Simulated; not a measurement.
The cost of calculations on In15GaP16

The system is a supercell of composition In15GaP16 with a charge of −1 per cell. A run at the HSE06 level (32 atoms, 1×1×1 shifted k mesh) finished in 2.6 min, on 8 threads of an Arm Neoverse V1, building on an earlier run. Every run below took under five minutes.

Cell: 32 atoms, edges of 10.233 Å, angles of 109.5°, 25.78 Å³ per atom. Single points with forces, run with an electronic-structure code. Settings: a 1×1×1 shifted k mesh; spin-polarised; total moment held.

Method  Basis                         Gap (eV)  Largest force (eV/Å)  Net moment (μB)  Wall time  Hardware                                            Notes
LDA     PAW (an earlier set), 420 eV  0.05      0.031                 1.00             11 s       8 threads, Arm Neoverse V1
PBE     PAW (an earlier set), 550 eV  0.07      0.008                 1.00             15 s       8 threads, Arm Neoverse V1
r²SCAN  PAW (an earlier set), 500 eV  0.12      0.013                 1.00             23 s       8 threads, Arm Neoverse V1
HSE06   PAW (an earlier set), 420 eV  –         0.080                 –                2.6 min    8 threads, Arm Neoverse V1                          started from an earlier run; also populations, field gradients and analysis of states
HSE06   PAW (an earlier set), 420 eV  –         0.080                 –                58 s       1 × NVIDIA H100 + 2 threads, AMD EPYC 7R13 (Zen 3)  started from an earlier run; also populations, field gradients and analysis of states

No ratio to PBE is drawn for r²SCAN, HSE06 (CPU) or HSE06 (GPU), since the runs differ in hardware or settings. At one k point in this cell, the results of HSE06 (CPU) and HSE06 (GPU) may be off.

The HSE06 (CPU) run was launched with:
    dft run input.yaml --threads 8 --pin off --max-ram 19783MiB --backend cpu --events-out ev --progress --plain --runs-dir out

Times are wall-clock times, each measured once on a shared host, where other jobs can slow it. Other jobs may have used the GPU too. The program was a development build of December 2026, and later builds may differ in speed. With spin, its times can include a search for a lower state. Gaps lie between the cell's highest filled and lowest empty level on the k mesh. The 1×1×1 mesh is coarse, and a denser one would cost more. The results hold for the settings shown, and need not be converged.
